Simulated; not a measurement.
# What PBE and HSE06 cost for Ga7AlAs8

The system is a periodic cell of composition Ga7AlAs8. A run at the HSE06 level (64 atoms, 1×1×1 k mesh) finished in 31 s, on one NVIDIA H100 GPU and 10 threads of an AMD EPYC 7R13 (Zen 3). Every run below took under a minute.

Cell: 64 atoms, edges of 11.322 Å, angles of 90°, 22.68 Å³ per atom. Single points with forces, populations, fields on a grid and analysis of states, computed with an electronic-structure code. Settings: a 1×1×1 k mesh; no spin polarisation. Hardware for each run: one NVIDIA H100 GPU and 10 threads of an AMD EPYC 7R13 (Zen 3).

| Method | Basis | Gap (eV) | Largest force (eV/Å) | Wall time |
| --- | --- | --- | --- | --- |
| PBE | PAW, 420 eV | 0.65 | 0.111 | 3.1 s |
| r²SCAN | PAW, 500 eV | 1.16 | 0.062 | 5.8 s |
| HSE06 | PAW, 420 eV | 1.61 | 0.078 | 31 s |

No ratio to PBE is drawn for r²SCAN or HSE06, because of different settings or a GPU on a shared host. The gap is 0.96 eV wider with HSE06 than with PBE.

The HSE06 run was launched with `dft run in.yaml --threads 10 --pin off --max-ram 102600MiB --runs-dir r --events-out ev --progress --plain --backend cuda --devices 0, --max-vram 75GiB`.

Times are wall-clock times, each measured once on a host shared with other jobs, which makes it rough. Other jobs may have used the GPU too. The times of the program are those of a development build of December 2026. Gaps are read on the k mesh, which can miss the band edges. Results belong to these settings; their convergence is not shown here.
